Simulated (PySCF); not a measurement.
# How long does CAM-B3LYP take for C4H9?

C4H9 has 13 atoms, and is taken here with a charge of +1 and with spin multiplicity 1. An NMR calculation at the CAM-B3LYP/pcSseg-1 level (113 basis functions) needed 16 s in PySCF, on 1 thread of an Arm Neoverse N1. Every run below took under a minute.

Neighbour distances: C–C 1.43 to 1.54 Å, C–H 1.09 to 1.15 Å. NMR calculations, computed with PySCF 2.14.0 (with in-house routines). Settings: pcSseg-1 (113 functions); density fitting. Each one ran with 1 thread of an Arm Neoverse N1.

| Method | Mean C shielding (ppm) | Mean H shielding (ppm) | HOMO–LUMO gap (eV) | Wall time |
| --- | --- | --- | --- | --- |
| CAM-B3LYP | 54.9 | 26.02 | 7.53 | 16 s |
| LC-ωPBE | 60.5 | 26.01 | 10.07 | 21 s |

Each time is the wall time of a single run on a host shared with other jobs, which makes it rough. Results belong to these settings; their convergence is not shown here.
